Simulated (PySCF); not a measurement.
# How long does TPSSh take for CCeO?

CCeO has 3 atoms, and is taken here with a charge of +2 and with spin multiplicity 1. A run at the TPSSh level (59 basis functions) needed 1.7 s in PySCF, on 2 threads of an Arm Neoverse V1, building on an earlier run.

Neighbour distances: Ce–C 2.96 Å, C–O 1.12 Å. Single points with forces, computed with PySCF 2.14.0. Settings: Ce lcecp-0-SVP with ECP48, C def2-SVP, O def2-SVP (59 functions); density fitting; 2 f electrons in the core, outside the multiplicity; started from an earlier run. Hardware for each run: 2 threads of an Arm Neoverse V1.

| Method | Energy (hartree) | HOMO–LUMO gap (eV) | Wall time |
| --- | --- | --- | --- |
| BLYP | −139.26399 | 6.66 | 1.5 s |
| TPSSh | −139.31186 | 8.11 | 1.7 s |

No cost ratio is given, because of a start from an earlier run.

The TPSSh run was launched with `OMP_NUM_THREADS=2 python run.py`.

Each time is the wall time of a single run on a host shared with other jobs, which makes it rough. Results belong to these settings; their convergence is not shown here.
